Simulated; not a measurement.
# HfSi127C128: results and run times by method

The system is a supercell of composition HfSi127C128 with a charge of −1 per cell. A run at the HSE06 level (256 atoms, 1×1×1 shifted k mesh) needed 7.1 min, on one NVIDIA GB200 GPU and 8 threads of an Arm Neoverse V2. Every run below took under ten minutes.

Cell: 256 atoms, edges of 12.312, 10.663 and 20.152 Å, angles of 90°, 10.33 Å³ per atom. Single point with forces, populations and analysis of states, run with an electronic-structure code. Settings: plane waves to 420 eV with PAW; a 1×1×1 shifted k mesh; spin-polarised; symmetry off. HSE06 took 7.1 min on one NVIDIA GB200 GPU and 8 threads of an Arm Neoverse V2. Result: largest force 0.227 eV/Å.

At one k point in this cell, the results of HSE06 may be off.

Starting cell: 256 atoms, edges of 12.312, 10.663 and 20.152 Å, angles of 90°, 10.33 Å³ per atom. Its atoms' positions may differ from those above. Relaxation of the atoms, computed with an electronic-structure code. Further output: populations. Settings: plane waves to 420 eV with PAW; a 1×1×1 shifted k mesh; spin-polarised; symmetry off. PBEsol took 21 s on one NVIDIA GB200 GPU and 8 threads of an Arm Neoverse V2. Result: no gap.

The HSE06 run was launched with `dft run in.yaml --threads 8 --pin off --max-ram 118750MiB --runs-dir r --events-out ev --progress --plain --backend cuda --devices 0, --max-vram 170GiB`.

Each time is the wall time of a single run on a host shared with other jobs, which makes it rough. Other jobs may have used the GPU too. The times of the program are those of a development build of December 2026. With spin, its times can include a search for a lower state. The 1×1×1 mesh is coarse, and a denser one would cost more. Some runs may not have reached the lowest state. The results hold for the settings shown, and need not be converged.
